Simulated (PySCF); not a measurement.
# The cost of calculations on C6H7F2

C6H7F2 (SMILES FC(F)C1=C[CH+]CC1) has 15 atoms, and is taken here with a charge of +1 and with spin multiplicity 1. An NMR calculation at the PBE0/pcSseg-1 level (171 basis functions) needed 20 s in PySCF, on 1 thread of an Arm Neoverse V2.

Neighbour distances: C–F 1.34 Å, C–C 1.38 to 1.52 Å, C–H 1.08 to 1.11 Å. NMR calculations, run with PySCF 2.14.0 (with in-house routines). Settings: density fitting.
- OPBE (6-31G, 86 functions): 23 s on 1 thread of an Arm Neoverse N1; mean C shielding 65.0 ppm, mean H shielding 26.36 ppm, HOMO–LUMO gap 2.85 eV
- PBE0 (pcSseg-1, 171 functions; also field gradients): 20 s on 1 thread of an Arm Neoverse V2; mean C shielding 39.0 ppm, mean H shielding 25.26 ppm, HOMO–LUMO gap 5.47 eV

No ratio is drawn from the two times, since the runs differ in hardware and settings.

Times are wall-clock times, each measured once on a shared host, where other jobs can slow it. The results hold for the settings shown, and need not be converged.
